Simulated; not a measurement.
# How long does r²SCAN take for C2H9Si2?

C2H9Si2 (SMILES C[SiH]C[SiH3]) has 13 atoms, and is taken here as neutral and with spin multiplicity 2. A run at the r²SCAN-D4/def2-SVP level (109 basis functions) needed 6.9 s, on 2 threads of an Arm Neoverse N1. Every run below took under ten seconds.

Neighbour distances: Si–C 1.90 Å, Si–H 1.46 to 1.47 Å, C–H 1.09 Å. Single points, computed with an electronic-structure code. Settings: unrestricted. Hardware for each run: 2 threads of an Arm Neoverse N1.

| Method | Basis | Energy (hartree) | Wall time | Notes |
| --- | --- | --- | --- | --- |
| r²SCAN-D4 | def2-SVP (109 functions) | −660.22750 | 6.9 s | no search from other starts |
| HF | STO-3G (37 functions) | −651.24280 | 0.32 s |  |

No ratio is drawn from the two times, since the runs differ in settings.

The r²SCAN-D4/def2-SVP run was launched with `dft run input.yaml --threads 2 --pin off --max-ram 4350MiB --events-out events.jsonl --progress --plain --runs-dir runs`.

Each time is the wall time of a single run on a host shared with other jobs, which makes it rough. The times of the program are those of a development build of December 2026. Unless noted, its times include a search for a lower state from other starts. Results belong to these settings; their convergence is not shown here.
